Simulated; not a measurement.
# Timings for C2H4FNO: BLYP, CCSD(T) and more

C2H4FNO (SMILES NC(O)=CF) has 9 atoms, and is taken here as neutral and with spin multiplicity 1. A run at the CCSD(T)/def2-TZVPP level (211 basis functions) finished in 2.8 min, on 2 threads of an Arm Neoverse V1. Every run below took under five minutes.

Neighbour distances include: C–F 1.35 Å, C–O 1.36 Å, C–N 1.39 Å, C–C 1.33 Å. Single points, run with an electronic-structure code. Hardware for each run: 2 threads of an Arm Neoverse V1.

| Method | Basis | Energy (hartree) | Correlation energy (hartree) | HOMO–LUMO gap (eV) | Dipole (D) | Wall time | Notes |
| --- | --- | --- | --- | --- | --- | --- | --- |
| BLYP-D4 | def2-TZVPP (211 functions) | −308.48597 | – | 4.71 | – | 2.6 s |  |
| revPBE-D4 | def2-TZVPP (211 functions) | −308.46312 | – | 4.86 | – | 2.6 s |  |
| B97M-V | def2-TZVPP (211 functions) | −308.47047 | – | 5.41 | – | 12 s |  |
| r²SCAN-D4 | def2-TZVPP (211 functions) | −308.38661 | – | 5.58 | 2.02 | 6.5 s | also forces |
| HSE06-D4 | def2-TZVPP (211 functions) | −308.19938 | – | 6.22 | – | 3.8 s |  |
| PBE0-D4 | def2-TZVPP (211 functions) | −308.21398 | – | 6.99 | – | 3.7 s |  |
| r²SCAN0-D4 | def2-TZVPP (211 functions) | −308.34341 | – | 7.63 | – | 6.5 s |  |
| B2PLYP | def2-TZVPP (211 functions) | −308.32573 | – | – | – | 7.0 s | 5 frozen orbitals |
| MP2 | def2-QZVPP (405 functions) | −308.01931 | −1.09352 | – | – | 27 s | 5 frozen orbitals |
| RPA@PBE | def2-TZVPP (211 functions) | −308.42190 | −1.56675 | – | – | 7.0 s | 5 frozen orbitals |
| CCSD(T) | def2-TZVPP (211 functions) | −307.98480 | −1.07305 | – | – | 2.8 min | 5 frozen orbitals |

On like hardware and at like settings, B2PLYP/def2-TZVPP took about 2.7 times as long as BLYP-D4/def2-TZVPP, RPA@PBE/def2-TZVPP about 2.7 times and CCSD(T)/def2-TZVPP about 64 times. No ratio to BLYP-D4/def2-TZVPP is drawn for r²SCAN-D4/def2-TZVPP or MP2/def2-QZVPP, since the runs differ in settings.

The CCSD(T)/def2-TZVPP run was launched with `dft run in.yaml --threads 2 --pin off --events-out ev --progress --plain --max-ram 4352MiB`.

Each time is the wall time of a single run on a host shared with other jobs, which makes it rough. The times of the program are those of a development build of December 2026. Unless noted, its times include a search for a lower state from other starts. The results hold for the settings shown, and need not be converged.
